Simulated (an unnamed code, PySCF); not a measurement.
# What PBE and PBE0 cost for C4H8OSi2

C4H8OSi2 (SMILES C#CC1C[SiH2]O[SiH2]1) has 15 atoms, and is taken here as neutral and with spin multiplicity 1. An NMR calculation at the PBE0/pcSseg-1 level (173 basis functions) needed 42 s in PySCF, on 1 thread of an Arm Neoverse N1.

Neighbour distances include: Si–O 1.68 Å, Si–C 1.90 to 1.92 Å, C–C 1.21 to 1.55 Å, Si–H 1.49 Å. NMR calculations, computed with PySCF 2.14.0 (with in-house routines). Settings: pcSseg-1 (173 functions); density fitting. Each one ran with 1 thread of an Arm Neoverse N1.
- PBE: 52 s; mean C shielding 131.9 ppm, mean H shielding 27.75 ppm, HOMO–LUMO gap 5.49 eV
- PBE0 (continuum solvent, water): 42 s; mean C shielding 136.2 ppm, mean H shielding 27.81 ppm, HOMO–LUMO gap 7.70 eV

No ratio is drawn from the two times, since the runs differ in settings.

Another geometry was used too. Neighbour distances include: Si–O 1.63 to 1.64 Å, Si–C 1.91 to 1.93 Å, C–C 1.20 to 1.54 Å, Si–H 1.45 to 1.46 Å. Single point, computed with the unnamed code. Settings: def2-SVP (146 functions); no search from other starts; r²SCAN-D4. Result: energy −810.90885 hartree.

The r²SCAN-D4/def2-SVP run was launched with `dft run input.yaml --threads 4 --pin off --max-ram 7830MiB --events-out events.jsonl --progress --plain --runs-dir runs`.

Each time is the wall time of a single run on a shared host, where other jobs can slow it. The unnamed code was a development build of December 2026. The results hold for the settings shown, and need not be converged.
